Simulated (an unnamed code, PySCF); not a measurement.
# The cost of calculations on C3H9PSi2

C3H9PSi2 (SMILES CC#C[SiH2]P[SiH3]) has 15 atoms, and is taken here as neutral and with spin multiplicity 1. A run at the CCSD(T)/def2-SVP level (141 basis functions) finished in 16 s in the unnamed code, on 4 threads of an Arm Neoverse V1.

Neighbour distances include: Si–P 2.28 Å, Si–C 1.83 Å, C–C 1.22 to 1.46 Å, P–H 1.43 Å. Single points, computed with the unnamed code. Each one ran with 4 threads of an Arm Neoverse V1.
- MP2 (def2-TZVPP, 345 functions; 18 frozen orbitals): 9.3 s; energy −1038.37164 hartree, correlation energy −0.87968 hartree
- CCSD(T) (def2-SVP, 141 functions; 18 frozen orbitals): 16 s; energy −1037.85775 hartree, correlation energy −0.81890 hartree

No ratio is drawn from the two times, since the runs differ in settings.

Another geometry was used too. Neighbour distances include: Si–P 2.23 to 2.24 Å, Si–C 1.85 Å, C–C 1.21 to 1.44 Å, P–H 1.38 Å. TDDFT calculation with polarisability and fields on a grid, run with PySCF 2.14.0 (with in-house routines). Settings: def2-SVPD (204 functions); density fitting; PBE0 (6 singlets and 2 triplets). Result: lowest singlet excitation 5.75 eV, HOMO–LUMO gap 6.86 eV.

Neighbour distances include: Si–P 2.23 to 2.24 Å, Si–C 1.85 Å, C–C 1.21 to 1.44 Å, P–H 1.38 Å. Single point, run with the unnamed code. Settings: def2-SVP (141 functions); no search from other starts. r²SCAN-D4 took 1.8 s on 4 threads of an Arm Neoverse V1. Result: energy −1039.49770 hartree.

The CCSD(T)/def2-SVP run was launched with `dft run input.yaml --threads 4 --pin off --max-ram 7830MiB --events-out events.jsonl --progress --plain --runs-dir runs`.

Each time is the wall time of a single run on a host shared with other jobs, which makes it rough. The times of the unnamed code are those of a development build of December 2026. Unless noted, its times include a search for a lower state from other starts. Results belong to these settings; their convergence is not shown here.
